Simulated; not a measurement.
# Timings for Si4O3: PBE, CCSD(T) and more

Si4O3 has 7 atoms, and is taken here as neutral and with spin multiplicity 1. A run at the CCSD(T)/def2-TZVP level (241 basis functions) took 76 s, on 4 threads of an Intel Xeon Platinum 8488C (Sapphire Rapids), building on an earlier run. Every run below took under five minutes.

Neighbour distances: Si–Si 2.34 to 2.70 Å, Si–O 1.54 to 1.73 Å. Single points, run with an electronic-structure code. Settings: def2-TZVP (241 functions); no search from other starts; started from an earlier run. Hardware for each run: 4 threads of an Intel Xeon Platinum 8488C (Sapphire Rapids).

| Method | Energy (hartree) | Correlation energy (hartree) | HOMO–LUMO gap (eV) | Dipole (D) | Wall time | Notes |
| --- | --- | --- | --- | --- | --- | --- |
| PBE-D4 | −1383.08844 | – | 1.33 | 2.95 | 2.0 s | also forces |
| r²SCAN-D4 | −1383.66212 | – | 1.51 | – | 3.0 s |  |
| B3LYP-D4 | −1383.95062 | – | 2.58 | – | 2.9 s |  |
| HSE06-D4 | −1383.11748 | – | 2.14 | – | 3.0 s |  |
| PBE0-D4 | −1383.15138 | – | 2.88 | – | 3.0 s |  |
| RPA@PBE | −1382.14169 | −1.77445 | – | – | 4.0 s | 23 frozen orbitals |
| CCSD(T) | −1381.69008 | −1.21153 | – | – | 76 s | 23 frozen orbitals |

No ratio to PBE-D4 is drawn for the higher levels, since the runs differ in settings.

The CCSD(T) run was launched with `dft run in.yaml --threads 4 --pin off --events-out ev --progress --plain --max-ram 4787MiB`.

Times are wall-clock times, each measured once on a host shared with other jobs, which makes it rough. The program was a development build of December 2026, and later builds may differ in speed. The results hold for the settings shown, and need not be converged.
